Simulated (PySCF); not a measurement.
# The cost of calculations on CH5Cl3GeOSi

CH5Cl3GeOSi (SMILES ClC(Cl)(Cl)[SiH2][O][GeH3]) has 12 atoms, and is taken here as neutral and with spin multiplicity 1. An NMR calculation at the PBE0/pcSseg-1 level (196 basis functions) finished in 56 s in PySCF, on 1 thread of an Arm Neoverse N1.

Neighbour distances include: Ge–O 1.79 Å, C–Cl 1.78 to 1.79 Å, Si–O 1.64 Å, Si–C 1.92 Å. TDDFT calculation with polarisability, computed with PySCF 2.14.0 (with in-house routines). Settings: def2-SVPD (226 functions); density fitting; continuum solvent, cyclohexane. ωB97X-D (6 singlets) took 94 s on 1 thread of an Arm Neoverse N1. Result: lowest singlet excitation 6.18 eV, HOMO–LUMO gap 11.00 eV.

The geometry is the same as above. NMR calculation, run with PySCF 2.14.0 (with in-house routines). Settings: pcSseg-1 (196 functions); density fitting; continuum solvent, water. PBE0 took 56 s on 1 thread of an Arm Neoverse N1. Result: mean C shielding 72.6 ppm, mean H shielding 26.10 ppm, HOMO–LUMO gap 7.43 eV.

Times are wall-clock times, each measured once on a shared host, where other jobs can slow it. Results belong to these settings; their convergence is not shown here.
